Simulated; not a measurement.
# Timings for Al7N7: PBE, CCSD(T) and more

Al7N7 has 14 atoms, and is taken here as neutral and with spin multiplicity 1. A run at the CCSD(T)/def2-TZVPP level (511 basis functions) took 7.1 min, on one NVIDIA H100 GPU and 2 threads of an AMD EPYC 7R13 (Zen 3), building on an earlier run. Every run below took under ten minutes.

Neighbour distances: Al–Al 2.48 to 2.77 Å, Al–N 1.73 to 2.00 Å. Single points, run with an electronic-structure code. Settings: no search from other starts.

| Method | Basis | Energy (hartree) | Correlation energy (hartree) | HOMO–LUMO gap (eV) | Dipole (D) | Wall time | Hardware | Notes |
| --- | --- | --- | --- | --- | --- | --- | --- | --- |
| PBE-D4 | def2-SVP (224 functions) | −2078.33588 | – | 0.07 | – | 12 s | 2 threads, AMD EPYC 7R13 (Zen 3) | started from an earlier run |
| r²SCAN-D4 | def2-TZVP (476 functions) | −2080.38161 | – | 0.14 | 10.15 | 24 s | 1 × NVIDIA H100 + 2 threads, AMD EPYC 7R13 (Zen 3) | density fitting; started from an earlier run; also forces |
| HF | 6-31G (154 functions) | −2074.22465 | – | 4.52 | – | 7.5 s | 2 threads, AMD EPYC 7R13 (Zen 3) |  |
| B3LYP-D4 | 6-31G (154 functions) | −2080.23318 | – | 0.77 | – | 17 s | 2 threads, AMD EPYC 7R13 (Zen 3) |  |
| PBE0-D4 | def2-SVP (224 functions) | −2078.43609 | – | 1.07 | – | 17 s | 2 threads, AMD EPYC 7R13 (Zen 3) | started from an earlier run |
| MP2 | def2-TZVP (476 functions) | −2076.84636 | −1.94909 | – | – | 23 s | 1 × NVIDIA H100 + 2 threads, AMD EPYC 7R13 (Zen 3) | 42 frozen orbitals; started from an earlier run |
| RPA@PBE | def2-TZVP (476 functions) | −2077.68057 | −3.01322 | – | – | 22 s | 1 × NVIDIA H100 + 2 threads, AMD EPYC 7R13 (Zen 3) | 42 frozen orbitals; started from an earlier run |
| CCSD(T) | def2-TZVPP (511 functions) | −2076.95176 | −2.05290 | – | – | 7.1 min | 1 × NVIDIA H100 + 2 threads, AMD EPYC 7R13 (Zen 3) | 42 frozen orbitals; started from an earlier run |

With matching settings and hardware, B3LYP-D4/6-31G took about 2.2 times as long as HF/6-31G. No ratio to HF/6-31G is drawn for the other higher levels, since the runs differ in hardware or settings. The T1 diagnostic reaches 0.048, so coupled cluster is less dependable here than usual. A busy host probably lengthened several of these runs.

The CCSD(T)/def2-TZVPP run was launched with `dft run in.yaml --threads 2 --pin off --events-out ev --progress --plain --max-ram 32768MiB --backend cuda --devices 0, --max-vram 18GiB`.

Times are wall-clock times, each measured once on a host shared with other jobs, which makes it rough. Other jobs may have used the GPU too. The times of the program are those of a development build of December 2026. The results hold for the settings shown, and need not be converged.
